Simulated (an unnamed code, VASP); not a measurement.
# Timings for CuCl: PBE, HSE06 and more

The system is a slab of composition CuCl. A run at the HSE06 level (2 atoms, 6×6×1 k mesh) took 66 s in the unnamed code, on one NVIDIA H100 GPU and 2 threads of an AMD EPYC 7R13 (Zen 3).

Cell: 2 atoms, edges of 3.845, 3.845 and 24.600 Å, angles of 90°, 90° and 120°. Single points with forces, stress and bands on a path, run with the unnamed code. Settings: no spin polarisation.

| Method | Basis | k mesh | Gap (eV) | Wall time | Hardware |
| --- | --- | --- | --- | --- | --- |
| PBE | PAW, 420 eV | 12×12×1 | 1.21 | 7.4 s | 2 threads, AMD EPYC 7R13 (Zen 3) |
| r²SCAN | PAW, 500 eV | 12×12×1 | 1.58 | 13 s | 2 threads, AMD EPYC 7R13 (Zen 3) |
| HF | PAW, 420 eV | 6×6×1 | 9.60 | 1.9 min | 1 × NVIDIA H100 + 2 threads, AMD EPYC 7R13 (Zen 3) |
| HSE06 | PAW, 420 eV | 6×6×1 | 2.94 | 66 s | 1 × NVIDIA H100 + 2 threads, AMD EPYC 7R13 (Zen 3) |
| PBE0 | PAW, 420 eV | 6×6×1 | 3.68 | 62 s | 1 × NVIDIA H100 + 2 threads, AMD EPYC 7R13 (Zen 3) |

No ratio to PBE is drawn for r²SCAN, HSE06 or PBE0, since the runs differ in hardware or settings. A busy host probably lengthened the runs of HF, HSE06 and PBE0.

Another structure of this composition, at the start: 2 atoms, edges of 3.879, 3.879 and 24.600 Å, angles of 90°, 90° and 120°. Relaxations of the atoms and part of the cell, run with the unnamed code. Settings: a 12×12×1 k mesh; no spin polarisation. Each one ran with one NVIDIA H100 GPU and 2 threads of an AMD EPYC 7R13 (Zen 3).

| Method | Basis | Gap (eV) | Wall time |
| --- | --- | --- | --- |
| LDA | PAW, 420 eV | 1.26 | 55 s |
| r²SCAN | PAW, 500 eV | 1.58 | 54 s |

No cost ratio is given, since the runs differ in settings. A busy host probably lengthened the runs of LDA and r²SCAN.

Cell: 2 atoms, edges of 3.845, 3.845 and 24.600 Å, angles of 90°, 90° and 120°. Single points with forces and stress, computed with VASP 6.6.1. Settings: no spin polarisation.

| Method | Basis | k mesh | Gap (eV) | Hardware | Notes |
| --- | --- | --- | --- | --- | --- |
| PBE | PAW (Cl, Cu), 520 eV | 12×12×1 | 1.21 | 1 MPI rank, AMD EPYC (Zen 5) |  |
| r²SCAN | PAW (Cl, Cu), 580 eV | 12×12×1 | 1.57 | 1 MPI rank, AMD EPYC (Zen 5) |  |
| HSE06 | PAW (Cl, Cu), 520 eV | 6×6×1 | 2.91 | 1 MPI rank, Intel Xeon | also fields on a grid |

The starting cell is the same as just above. Relaxation of the atoms and part of the cell, computed with the unnamed code. Settings: plane waves to 420 eV with PAW; a 6×6×1 k mesh; no spin polarisation. HSE06 took 4.0 min on one NVIDIA H100 GPU and 2 threads of an AMD EPYC 7R13 (Zen 3). Result: gap 2.92 eV.

A busy host probably lengthened the run of HSE06.

Each step of the HSE06 (VASP) run was launched with `mpirun -np 1 vasp_std > vasp.out`.

Times are wall-clock times, each measured once on a shared host, where other jobs can slow it. Other jobs may have used the GPU too. The times of the unnamed code are those of a development build of December 2026. Gaps lie between the cell's highest filled and lowest empty level on the k mesh. The results hold for the settings shown, and need not be converged.
